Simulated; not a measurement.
# C2H3S: results and run times by method

C2H3S has 6 atoms, and is taken here with a charge of −1 and with spin multiplicity 1. A run at the CCSD(T)/def2-TZVPPD level (176 basis functions) finished in 26 s, on 2 threads of an Arm Neoverse V2. Every run below took under a minute.

Neighbour distances: C–S 1.75 Å, C–C 1.25 Å, S–H 1.34 Å. No bond of normal length joins C2H2S and H, which come within 1.98 Å. Single points, run with an electronic-structure code. Settings: def2-TZVPPD (176 functions). Each run used 2 threads of an Arm Neoverse V2.
- PBE-D4: 1.6 s; energy −475.77219 hartree
- r²SCAN-D4: 3.4 s; energy −475.96063 hartree
- B3LYP-D4: 2.4 s; energy −476.07022 hartree
- PBE0-D4: 2.0 s; energy −475.79856 hartree, HOMO–LUMO gap 3.95 eV
- ωB97M-V: 7.5 s; energy −475.97374 hartree
- CCSD(T) (7 frozen orbitals): 26 s; energy −475.38673 hartree, correlation energy −0.58543 hartree

On like hardware and at like settings, r²SCAN-D4 took about 2.2 times as long as PBE-D4, ωB97M-V about 4.8 times and CCSD(T) about 16 times.

The CCSD(T) run was launched with `dft run in.yaml --threads 2 --pin off --events-out ev --progress --plain --max-ram 4352MiB`.

Times are wall-clock times, each measured once on a host shared with other jobs, which makes it rough. The program was a development build of December 2026, and later builds may differ in speed. Unless noted, its times include a search for a lower state from other starts. Results belong to these settings; their convergence is not shown here.
